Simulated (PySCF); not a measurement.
# C3H7NSSi at 5 levels of theory: results, times and hardware

C3H7NSSi (SMILES N#CCSC[SiH3]) has 13 atoms, and is taken here as neutral and with spin multiplicity 1. An NMR calculation at the B3LYP/pcSseg-1 level (151 basis functions) took 19 s in PySCF, on 1 thread of an Arm Neoverse V1. Every run below took under a minute.

Neighbour distances include: C–S 1.82 Å, Si–C 1.89 Å, C–N 1.16 Å, C–C 1.45 Å. NMR calculations, run with PySCF 2.14.0 (with in-house routines). Settings: pcSseg-1 (151 functions); density fitting. Hardware for each run: 1 thread of an Arm Neoverse V1.
- KT2: 25 s; mean C shielding 135.9 ppm, mean H shielding 27.94 ppm, HOMO–LUMO gap 4.52 eV
- PBE: 25 s; mean C shielding 130.1 ppm, mean H shielding 27.97 ppm, HOMO–LUMO gap 4.50 eV
- B3LYP: 19 s; mean C shielding 128.8 ppm, mean H shielding 28.30 ppm, HOMO–LUMO gap 6.30 eV
- B97-2: 18 s; mean C shielding 134.1 ppm, mean H shielding 28.28 ppm, HOMO–LUMO gap 6.46 eV
- PBE0: 19 s; mean C shielding 134.2 ppm, mean H shielding 28.14 ppm, HOMO–LUMO gap 6.75 eV

On like hardware and at like settings, PBE0 took about 0.76 times as long as PBE. A ratio under one can come from fewer iterations or a quieter host.

Times are wall-clock times, each measured once on a host shared with other jobs, which makes it rough. The results hold for the settings shown, and need not be converged.
